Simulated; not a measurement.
# The cost of calculations on C4H3NO3

C4H3NO3 (SMILES O=C(O)c1ncco1) has 11 atoms, and is taken here as neutral and with spin multiplicity 1. A run at the CCSD(T)/def2-SVP level (127 basis functions) took 31 s, on 2 threads of an Intel Xeon at 2.7 GHz. Every run below took under a minute.

Neighbour distances include: C–O 1.20 to 1.36 Å, C–N 1.30 to 1.37 Å, C–C 1.37 to 1.48 Å, O–H 0.97 Å. Single points, run with an electronic-structure code. Each run used 2 threads of an Intel Xeon at 2.7 GHz.

| Method | Basis | Energy (hartree) | Correlation energy (hartree) | Wall time | Notes |
| --- | --- | --- | --- | --- | --- |
| MP2 | def2-TZVPP (290 functions) | −433.92622 | −1.51046 | 12 s | 8 frozen orbitals |
| CCSD(T) | def2-SVP (127 functions) | −433.19097 | −1.28467 | 31 s | 8 frozen orbitals |

No cost ratio is given, since the runs differ in settings.

Another geometry was used too. Neighbour distances include: C–O 1.20 to 1.35 Å, C–N 1.30 to 1.35 Å, C–C 1.37 to 1.47 Å, O–H 0.97 Å. Single point, run with an electronic-structure code. Settings: def2-SVP (127 functions); no search from other starts. r²SCAN-D4 took 1.9 s on 2 threads of an Intel Xeon at 2.7 GHz. Result: energy −434.10041 hartree.

The CCSD(T)/def2-SVP run was launched with `dft run input.yaml --threads 2 --pin off --max-ram 4350MiB --events-out events.jsonl --progress --plain --runs-dir runs`.

Each time is the wall time of a single run on a host shared with other jobs, which makes it rough. The times of the program are those of a development build of December 2026. Unless noted, its times include a search for a lower state from other starts. The results hold for the settings shown, and need not be converged.
